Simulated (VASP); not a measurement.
How long does r²SCAN take for SrCr2N2?

The system is a crystal of composition SrCr2N2. A run at the r²SCAN level (5 atoms, 12×12×6 k mesh) needed 19 min in VASP, with 1 MPI rank on an AMD EPYC (Zen 5).

Cell: 5 atoms, space group P-3m1, edges of 3.320, 3.320 and 6.546 Å, angles of 90°, 90° and 120°, 12.50 Å³ per atom. Single points with forces and stress, run with VASP 6.6.1.

Method  Basis                          k mesh   Gap (eV)  Pressure (GPa)  Largest force (eV/Å)  Net moment (μB)  Wall time  Hardware                                          Notes
PBE     PAW (Cr_pv, N, Sr_sv), 600 eV  12×12×6  none      −0.7            0.048                 –                3.2 min    1 MPI rank, Intel Xeon Platinum 8375C (Ice Lake)  no spin polarisation
PBEsol  PAW (Cr_pv, N, Sr_sv), 600 eV  2×2×1    none      −5.4            1.757                 2.50             26 s       1 MPI rank, Intel Xeon                            spin-polarised; also populations and fields on a grid
r²SCAN  PAW (Cr_sv, N, Sr_sv), 770 eV  12×12×6  none      −4.3            0.297                 –                19 min     1 MPI rank, AMD EPYC (Zen 5)                      no spin polarisation

No ratio to PBE is drawn for r²SCAN, since the runs differ in hardware and settings. The time of r²SCAN includes a first step with PBE, which took 5.5 min.

Each step of the r²SCAN run was launched with:
    mpirun -np 1 vasp_std > vasp.out

Times are wall-clock times, each measured once on a host shared with other jobs, which makes it rough. The 2×2×1 mesh is coarse, and a denser one would cost more. The results hold for the settings shown, and need not be converged.
